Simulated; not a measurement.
# Timings for C2H9ClGeSi: r²SCAN, CCSD(T) and more

C2H9ClGeSi (SMILES C[SiH]([GeH3])CCl) has 14 atoms, and is taken here as neutral and with spin multiplicity 1. A run at the CCSD(T)/def2-SVP level (141 basis functions) finished in 32 s, on 2 threads of an Intel Xeon Platinum 8259CL (Cascade Lake).

Neighbour distances include: Ge–Si 2.40 Å, C–Cl 1.82 Å, Si–C 1.88 to 1.90 Å, Ge–H 1.54 to 1.55 Å. Single points, computed with an electronic-structure code. Hardware for each run: 2 threads of an Intel Xeon Platinum 8259CL (Cascade Lake).

| Method | Basis | Energy (hartree) | Correlation energy (hartree) | Wall time | Notes |
| --- | --- | --- | --- | --- | --- |
| MP2 | def2-TZVPP (320 functions) | −2905.77271 | −0.93344 | 17 s | 21 frozen orbitals |
| CCSD(T) | def2-SVP (141 functions) | −2905.07275 | −0.84800 | 32 s | 21 frozen orbitals |

No ratio is drawn from the two times, since the runs differ in settings.

Another geometry was used too. Neighbour distances include: Ge–Si 2.34 Å, C–Cl 1.78 Å, Si–C 1.90 to 1.92 Å, Ge–H 1.49 to 1.50 Å. Single point, run with an electronic-structure code. Settings: def2-SVP (141 functions); no search from other starts. r²SCAN-D4 took 3.3 s on 2 threads of an Intel Xeon Platinum 8259CL (Cascade Lake). Result: energy −2907.65882 hartree, HOMO–LUMO gap 6.54 eV.

The CCSD(T)/def2-SVP run was launched with `dft run input.yaml --threads 2 --pin off --max-ram 5220MiB --events-out events.jsonl --progress --plain --runs-dir runs`.

Times are wall-clock times, each measured once on a shared host, where other jobs can slow it. The program was a development build of December 2026, and later builds may differ in speed. Unless noted, its times include a search for a lower state from other starts. Results belong to these settings; their convergence is not shown here.
